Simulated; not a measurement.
# Timings for BaFeO3: PBE and r²SCAN

The system is a periodic cell of composition BaFeO3. A run at the r²SCAN level (30 atoms, 7×7×3 k mesh) finished in 4.3 min, on 4 threads of an Arm Neoverse V1. Every run below took under five minutes.

Cell: 30 atoms, space group P6_3/mmc, edges of 5.644, 5.644 and 13.690 Å, angles of 90°, 90° and 120°, 12.59 Å³ per atom. Single points with forces, stress and populations, run with an electronic-structure code. Settings: spin-polarised. Each run used 4 threads of an Arm Neoverse V1.

| Method | Basis | k mesh | Gap (eV) | Pressure (GPa) | Largest force (eV/Å) | Net moment (μB) | Wall time | Notes |
| --- | --- | --- | --- | --- | --- | --- | --- | --- |
| PBE | PAW, 420 eV | 6×6×2 | none | 2.4 | 0.298 | 0.00 | 99 s |  |
| r²SCAN | PAW, 500 eV | 7×7×3 | none | −1.3 | – | 20.00 | 4.3 min | also fields on a grid and field gradients |

No cost ratio is given, since the runs differ in settings.

The r²SCAN run was launched with `dft run input.yaml --threads 4 --pin off --max-ram 8192MiB --backend cpu --events-out ev --progress --plain --runs-dir out`.

Each time is the wall time of a single run on a host shared with other jobs, which makes it rough. The times of the program are those of a development build of December 2026. With spin, its times can include a search for a lower state. Results belong to these settings; their convergence is not shown here.
